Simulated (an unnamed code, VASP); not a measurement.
# The cost of calculations on LuAgTe2

The system is a periodic cell of composition LuAgTe2. A relaxation of the atoms at the r²SCAN level (32 atoms, 2×2×2 shifted k mesh) took 2.4 min in the unnamed code, on 8 threads of an Intel Xeon 6975P-C (Granite Rapids).

Starting cell: 32 atoms, space group P1, edges of 10.617, 10.617 and 11.491 Å, angles of 116.7°, 116.7° and 91.6°, 30.95 Å³ per atom. Relaxation of the atoms, run with the unnamed code. Settings: plane waves to 500 eV with PAW; a 2×2×2 shifted k mesh; no spin polarisation. r²SCAN took 2.4 min on 8 threads of an Intel Xeon 6975P-C (Granite Rapids). Result: gap 1.62 eV.

Another cell: 32 atoms, edges of 8.726, 8.726 and 14.367 Å, angles of 90°, 90° and 120°, 29.60 Å³ per atom. Single point with forces and stress, computed with VASP 6.6.1. Settings: plane waves to 600 eV with PAW (Ag, Lu, Te); a 2×2×2 k mesh; no spin polarisation; PBEsol. Result: gap 0.88 eV, pressure 0.2 GPa, largest force 0.054 eV/Å.

The r²SCAN run was launched with `dft run input.yaml --threads 8 --pin off --max-ram 16384MiB --backend cpu --events-out ev --progress --plain --runs-dir out`.

Times are wall-clock times, each measured once on a shared host, where other jobs can slow it. The unnamed code was a development build of December 2026, and later builds may differ in speed. Gaps are read on the k mesh, which can miss the band edges. The results hold for the settings shown, and need not be converged.
